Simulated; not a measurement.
# The cost of calculations on As2Te

As2Te has 3 atoms, and is taken here as neutral and with spin multiplicity 1. A run at the PBE0-D4/def2-TZVP level (146 basis functions) finished in 4.1 s, on 2 threads of an Arm Neoverse V1, building on an earlier run. Every run below took under ten seconds.

Neighbour distances: As–Te 2.59 Å, As–As 2.30 Å. Single points, computed with an electronic-structure code. Settings: def2-TZVP (146 functions); no search from other starts; core potential; started from an earlier run. Hardware for each run: 2 threads of an Arm Neoverse V1.

| Method | Energy (hartree) | HOMO–LUMO gap (eV) | Wall time |
| --- | --- | --- | --- |
| PBE-D4 | −4739.15742 | 0.40 | 2.1 s |
| r²SCAN-D4 | −4739.90541 | 0.53 | 5.5 s |
| PBE0-D4 | −4739.29000 | 1.96 | 4.1 s |

No ratio to PBE-D4 is drawn for r²SCAN-D4 or PBE0-D4, because of a start from an earlier run.

The PBE0-D4 run was launched with `dft run in.yaml --threads 2 --pin off --events-out ev --progress --plain --max-ram 4352MiB`.

Times are wall-clock times, each measured once on a shared host, where other jobs can slow it. The program was a development build of December 2026, and later builds may differ in speed. The results hold for the settings shown, and need not be converged.
